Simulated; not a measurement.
Rb2ZrH4: results and run times by method

The system is a crystal of composition Rb2ZrH4. A run at the r²SCAN level (7 atoms, 12×12×12 k mesh) needed 3.8 min, on 1 thread of an Intel Xeon at 2.5 GHz (Skylake/Cascade Lake). Every run below took under ten minutes.

Cell: 7 atoms, space group R-3m, edges of 11.852 Å, angles of 18°, 19.86 Å³ per atom. Single points with forces and stress, computed with an electronic-structure code. Settings: a 12×12×12 k mesh; no spin polarisation. Each one ran with 1 thread of an Intel Xeon at 2.5 GHz (Skylake/Cascade Lake).

Method  Basis        Gap (eV)  Pressure (GPa)  Largest force (eV/Å)  Wall time  Notes
PBE     PAW, 420 eV  none      0.0             0.003                 8.1 min    also bands on a path, DOS, Bader charges and populations
r²SCAN  PAW, 500 eV  none      −0.4            0.069                 3.8 min

No ratio is drawn from the two times, since the runs differ in settings. A busy host probably lengthened the run of r²SCAN.

The r²SCAN run was launched with:
    dft run input.yaml --threads 1 --pin off --max-ram 2560MiB --backend cpu --events-out ev --progress --plain --runs-dir out

Times are wall-clock times, each measured once on a host shared with other jobs, which makes it rough. The program was a development build of December 2026, and later builds may differ in speed. The results hold for the settings shown, and need not be converged.
